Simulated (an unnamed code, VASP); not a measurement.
# Timings for BiPO4: r²SCAN

The system is a crystal of composition BiPO4. A relaxation of cell and atoms at the r²SCAN level (12 atoms, 4×3×4 k mesh) needed 10 min in the unnamed code, on 2 threads of an Arm Neoverse V1, building on an earlier run.

Starting cell: 12 atoms, space group P2_1, edges of 4.877, 7.056 and 4.707 Å, angles of 90°, 96.3° and 90°, 13.42 Å³ per atom. Relaxation of cell and atoms, computed with the unnamed code. Further output: DOS, populations and fields on a grid. Settings: plane waves to 500 eV with PAW; a 4×3×4 k mesh; no spin polarisation; started from an earlier run. r²SCAN took 10 min on 2 threads of an Arm Neoverse V1. Result: relaxed volume 13.58 Å³/atom, gap 4.60 eV.

Another cell: 12 atoms, space group P2_1, edges of 4.710, 7.060 and 4.880 Å, angles of 90°, 96.3° and 90°, 13.44 Å³ per atom. Single point with forces and stress, run with VASP 6.6.1. Settings: plane waves to 520 eV with PAW (Bi_d, O, P); a 4×4×4 k mesh; no spin polarisation; PBE. Result: gap 2.70 eV, pressure 3.3 GPa, largest force 1.783 eV/Å.

The forces show that the atoms are well away from equilibrium.

The r²SCAN run was launched with `dft run input.yaml --threads 2 --pin off --max-ram 3584MiB --backend cpu --events-out ev --progress --plain --runs-dir out`.

Times are wall-clock times, each measured once on a host shared with other jobs, which makes it rough. The unnamed code was a development build of December 2026, and later builds may differ in speed. Gaps are read on the k mesh, which can miss the band edges. Results belong to these settings; their convergence is not shown here.
